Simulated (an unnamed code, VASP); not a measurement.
# What PBE and HSE06 cost for SbS

The system is a periodic cell of composition SbS. A run at the HSE06 level (4 atoms, 6×4×2 k mesh) finished in 1.8 min in the unnamed code, on one NVIDIA H100 GPU and 2 threads of an AMD EPYC 7R13 (Zen 3).

Cell: 4 atoms, space group P-1, edges of 3.869, 5.008 and 10.362 Å, angles of 83.9°, 87.9° and 89.4°, 49.88 Å³ per atom. Single points with forces and stress, computed with the unnamed code. Settings: a 6×4×2 k mesh; no spin polarisation.

| Method | Basis | Gap (eV) | Pressure (GPa) | Largest force (eV/Å) | Wall time | Hardware | Notes |
| --- | --- | --- | --- | --- | --- | --- | --- |
| PBE | PAW, 420 eV | none | −0.1 | 0.140 | 4.0 s | 1 thread, Intel Xeon 6975P-C (Granite Rapids) |  |
| r²SCAN | PAW, 500 eV | none | −0.7 | 0.398 | 32 s | 1 thread, Intel Xeon Platinum 8259CL (Cascade Lake) |  |
| HSE06 | PAW, 420 eV | none | – | 0.563 | 1.8 min | 1 × NVIDIA H100 + 2 threads, AMD EPYC 7R13 (Zen 3) | also bands on a path |
| PBE0 | PAW, 420 eV | none | – | 0.593 | 34 s | 1 × NVIDIA H100 + 2 threads, AMD EPYC 7R13 (Zen 3) |  |

No ratio to PBE is drawn for r²SCAN, HSE06 or PBE0, since the runs differ in hardware and settings.

The cell is the same as above. Single points with forces and stress, computed with VASP 6.6.1. Settings: no spin polarisation. Each one ran with 1 MPI rank on an Intel Xeon.

| Method | Basis | k mesh | Gap (eV) | Pressure (GPa) | Largest force (eV/Å) |
| --- | --- | --- | --- | --- | --- |
| PBE | PAW (S, Sb), 500 eV | 7×6×3 | none | −0.1 | 0.110 |
| r²SCAN | PAW (S, Sb), 550 eV | 6×4×2 | none | −0.7 | 0.383 |
| HSE06 | PAW (S, Sb), 400 eV | 5×4×2 | none | −1.4 | 0.643 |

The starting cell is the same as above. Relaxations of cell and atoms, run with the unnamed code. Settings: a 12×10×6 k mesh; no spin polarisation.

| Method | Basis | Relaxed volume (Å³/atom) | Gap (eV) | Wall time | Hardware |
| --- | --- | --- | --- | --- | --- |
| PBE | PAW, 420 eV | 50.30 | none | 28 min | 1 thread, AMD EPYC (Zen 3) |
| r²SCAN | PAW, 500 eV | 50.37 | none | 44 min | 1 thread, Intel Xeon Platinum 8259CL (Cascade Lake) |

No cost ratio is given, since the runs differ in hardware and settings.

The r²SCAN (unnamed code, relaxation) run was launched with `dft run input.yaml --threads 1 --pin off --max-ram 2560MiB --backend cpu --events-out ev --progress --plain --runs-dir out`.

Each time is the wall time of a single run on a shared host, where other jobs can slow it. Other jobs may have used the GPU too. The unnamed code was a development build of December 2026, and later builds may differ in speed. Results belong to these settings; their convergence is not shown here.
